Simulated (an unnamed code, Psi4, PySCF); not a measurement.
# AlBH2OF2: results and run times by method

AlBH2OF2 (SMILES O[B](F)[AlH][F]) has 7 atoms, and is taken here as neutral and with spin multiplicity 1. A run at the CCSD(T)/def2-TZVPP level (194 basis functions) took 24 s in the unnamed code, on 2 threads of an AMD EPYC 9B45 (Zen 5).

Neighbour distances include: Al–F 1.66 Å, Al–B 2.15 Å, B–F 1.33 Å, B–O 1.35 Å. Single points, computed with the unnamed code. Hardware for each run: 2 threads of an AMD EPYC 9B45 (Zen 5).

| Method | Basis | Energy (hartree) | Correlation energy (hartree) | HOMO–LUMO gap (eV) | Dipole (D) | Wall time | Notes |
| --- | --- | --- | --- | --- | --- | --- | --- |
| BLYP-D4 | def2-TZVPP (194 functions) | −543.68632 | – | 3.78 | – | 0.80 s |  |
| revPBE-D4 | def2-TZVPP (194 functions) | −543.55885 | – | 3.79 | – | 0.80 s |  |
| B97M-V | def2-TZVPP (194 functions) | −543.56336 | – | 4.10 | – | 2.9 s |  |
| r²SCAN-D4 | def2-TZVPP (194 functions) | −543.54456 | – | 4.22 | 0.70 | 1.7 s | also forces |
| BHLYP-D4 | def2-TZVPP (194 functions) | −543.59741 | – | 7.88 | – | 1.1 s |  |
| HSE06-D4 | def2-TZVPP (194 functions) | −543.26804 | – | 5.06 | – | 1.2 s |  |
| PBE0-D4 | def2-TZVPP (194 functions) | −543.28730 | – | 5.83 | – | 1.1 s |  |
| PBE-QIDH | def2-TZVPP (194 functions) | −543.16053 | – | – | – | 2.0 s | 9 frozen orbitals |
| MP2 | def2-QZVPP (358 functions) | −542.83699 | −0.98611 | – | – | 6.0 s | 9 frozen orbitals |
| RPA@PBE | def2-TZVPP (194 functions) | −543.16913 | −1.40215 | – | – | 1.9 s | 9 frozen orbitals |
| CCSD(T) | def2-TZVPP (194 functions) | −542.78006 | −0.95070 | – | – | 24 s | 9 frozen orbitals |

With matching settings and hardware, PBE-QIDH/def2-TZVPP took about 0.72 times as long as B97M-V/def2-TZVPP, RPA@PBE/def2-TZVPP about 0.65 times and CCSD(T)/def2-TZVPP about 8.4 times. A ratio under one can come from fewer iterations or a quieter host. No ratio to B97M-V/def2-TZVPP is drawn for MP2/def2-QZVPP, since the runs differ in settings.

Neighbour distances include: Al–F 1.66 Å, Al–B 2.15 Å, B–F 1.33 Å, B–O 1.35 Å. Single points, run with Psi4 1.11. Settings: 6-31G* (78 functions).

| Method | Energy (hartree) | Correlation energy (hartree) | HOMO–LUMO gap (eV) | Dipole (D) | Hardware | Notes |
| --- | --- | --- | --- | --- | --- | --- |
| PBE | −543.07084 | – | 3.72 | 0.68 | 1 thread, Intel Xeon 6975P-C (Granite Rapids) | also forces |
| r²SCAN | −543.35923 | – | 4.24 | 0.75 | 1 thread, Intel Xeon 6975P-C (Granite Rapids) | also forces |
| HF | −541.65683 | – | 11.77 | 1.00 | 1 thread, Intel Xeon 6975P-C (Granite Rapids) |  |
| BHLYP | −543.41179 | – | 7.86 | 0.82 | 1 thread, Intel Xeon 6975P-C (Granite Rapids) | also forces |
| DSD-PBEP86 | −542.71314 | – | – | – | 1 thread, Intel Xeon Platinum 8259CL (Cascade Lake) | 9 frozen orbitals; density fitting for correlation |
| MP2 | −542.29863 | −0.64180 | – | – | 1 thread, Intel Xeon 6975P-C (Granite Rapids) | 9 frozen orbitals |
| MP3 | −542.30476 | −0.64792 | – | – | 1 thread, Intel Xeon Platinum 8259CL (Cascade Lake) | 9 frozen orbitals |
| CCSD(T) | −542.33282 | −0.67599 | – | – | 1 thread, Intel Xeon Platinum 8259CL (Cascade Lake) | 9 frozen orbitals |

MP2 gives 95 % of the correlation energy of CCSD(T).

The geometry is the same as just above. Single points, computed with PySCF 2.14.0. Settings: 6-31G* (78 functions).

| Method | Energy (hartree) | Correlation energy (hartree) | HOMO–LUMO gap (eV) | Dipole (D) | Hardware | Notes |
| --- | --- | --- | --- | --- | --- | --- |
| PBE | −543.07083 | – | 3.72 | 0.68 | 1 thread, Arm Neoverse V1 |  |
| r²SCAN | −543.35926 | – | 4.24 | 0.75 | 1 thread, Arm Neoverse V1 |  |
| B3LYP | −543.54805 | – | 5.41 | 0.71 | 1 thread, Arm Neoverse V1 |  |
| B2PLYP | −543.15810 | – | – | – | 1 thread, Arm Neoverse V1 | 9 frozen orbitals |
| MP2 | −542.29863 | −0.64180 | – | – | 1 thread, AMD EPYC 9R45 (Zen 5) | 9 frozen orbitals |
| CCSD(T) | −542.33282 | −0.67599 | – | – | 1 thread, Arm Neoverse V1 | 9 frozen orbitals |

MP2 gives 95 % of the correlation energy of CCSD(T).

Neighbour distances at the start include: Al–F 1.65 Å, Al–B 2.08 Å, B–F 1.33 Å, B–O 1.34 Å. Geometry optimisation, run with the unnamed code. Settings: def2-TZVP (173 functions). PBE0-D4 took 31 s on one NVIDIA H100 GPU and 2 threads of an AMD EPYC 7R13 (Zen 3). Result: energy −543.28314 hartree, dipole 2.89 D.

The CCSD(T)/def2-TZVPP run was launched with `dft run in.yaml --threads 2 --pin off --events-out ev --progress --plain --max-ram 4352MiB`.

Times are wall-clock times, each measured once on a host shared with other jobs, which makes it rough. Other jobs may have used the GPU too. The times of the unnamed code are those of a development build of December 2026. Unless noted, its times include a search for a lower state from other starts. The results hold for the settings shown, and need not be converged.
